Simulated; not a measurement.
# How long does PBE0 take for C2H7OSb?

C2H7OSb (SMILES [CH3][Sb]([CH3])[OH]) has 11 atoms, and is taken here as neutral and with spin multiplicity 3, which need not be its ground state. A run at the PBE0/def2-TZVPD level (233 basis functions) took 15 s, on 2 threads of an Arm Neoverse V1. Every run below took under a minute.

Neighbour distances: Sb–O 2.02 Å, C–Sb 2.18 Å, O–H 0.97 Å, C–H 1.10 Å. Single point, run with an electronic-structure code. Settings: def2-TZVPD (233 functions); unrestricted; core potential. PBE0 took 15 s on 2 threads of an Arm Neoverse V1. Result: energy −395.66185 hartree.

Another geometry was used too. Neighbour distances: Sb–O 1.99 Å, C–Sb 2.16 to 2.17 Å, O–H 0.96 Å, C–H 1.08 Å. Single point, run with an electronic-structure code. Settings: def2-SVP (103 functions); unrestricted; no search from other starts; core potential. r²SCAN-D4 took 3.0 s on 2 threads of an Arm Neoverse V1. Result: energy −395.63400 hartree.

The PBE0/def2-TZVPD run was launched with `dft run input.yaml --threads 2 --pin off --max-ram 4350MiB --events-out events.jsonl --progress --plain --runs-dir runs`.

Each time is the wall time of a single run on a host shared with other jobs, which makes it rough. The program was a development build of December 2026, and later builds may differ in speed. Unless noted, its times include a search for a lower state from other starts. Results belong to these settings; their convergence is not shown here.
